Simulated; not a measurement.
# What PBE and PBE0 cost for NaAu

NaAu has 2 atoms, and is taken here as neutral and with spin multiplicity 3, which need not be its ground state. A run at the PBE0-D4/def2-SVPD level (53 basis functions) took 1.2 s, on 2 threads of an Intel Xeon Platinum 8488C (Sapphire Rapids). Every run below took under a minute.

Neighbour distances: Na–Au 3.67 Å. Single points, computed with an electronic-structure code. Settings: unrestricted; core potential. Each one ran with 2 threads of an Intel Xeon Platinum 8488C (Sapphire Rapids).

| Method | Basis | Energy (hartree) | Wall time | Notes |
| --- | --- | --- | --- | --- |
| LDA | def2-TZVPPD | −296.92933 | 3.3 s |  |
| PBE-D4 | def2-TZVPPD | −297.91131 | 5.9 s |  |
| r²SCAN-D4 | def2-TZVPPD | −298.00663 | 12 s |  |
| B3LYP-D4 | def2-TZVPPD | −298.05657 | 1.8 s |  |
| PBE0-D4 | def2-SVPD (53 functions) | −297.81606 | 1.2 s |  |
| ωB97M-V | def2-TZVPPD | −297.87508 | 6.7 s |  |
| B2PLYP | def2-TZVPPD | −297.77693 | 2.3 s | 1 frozen orbital |

No ratio to PBE-D4/def2-TZVPPD is drawn for the higher levels, because of different settings or searches for a lower state.

The PBE0-D4/def2-SVPD run was launched with `dft run input.yaml --threads 2 --pin off --max-ram 5120MiB --backend cpu --events-out ev --progress --plain --runs-dir out`.

Each time is the wall time of a single run on a shared host, where other jobs can slow it. The times of the program are those of a development build of December 2026. Unless noted, its times include a search for a lower state from other starts. Results belong to these settings; their convergence is not shown here.
